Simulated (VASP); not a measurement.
How long does r²SCAN take for Hg2O?

The system is a crystal of composition Hg2O. A run at the r²SCAN level (6 atoms, 6×6×6 k mesh) took 30 min in VASP, with 1 MPI rank on an AMD EPYC (Zen 5).

Cell: 6 atoms, space group Fmmm, edges of 7.678, 6.494 and 5.966 Å, angles of 76°, 55.1° and 48.9°, 29.94 Å³ per atom. Single points with forces, stress and fields on a grid, run with VASP 6.6.1. Settings: a 6×6×6 k mesh; no spin polarisation. Each one ran with 1 MPI rank on an AMD EPYC (Zen 5).

Method  Basis                Gap (eV)  Pressure (GPa)  Largest force (eV/Å)  Wall time
PBE     PAW (Hg, O), 600 eV  none      0.5             0.045                 8.1 min
r²SCAN  PAW (Hg, O), 660 eV  none      −1.5            0.092                 30 min

No ratio is drawn from the two times, since the runs differ in settings. The time of r²SCAN includes a first step with PBE, which took 6.4 min.

Each step of the r²SCAN run was launched with:
    mpirun -np 1 vasp_std > vasp.out

Each time is the wall time of a single run on a host shared with other jobs, which makes it rough. Results belong to these settings; their convergence is not shown here.
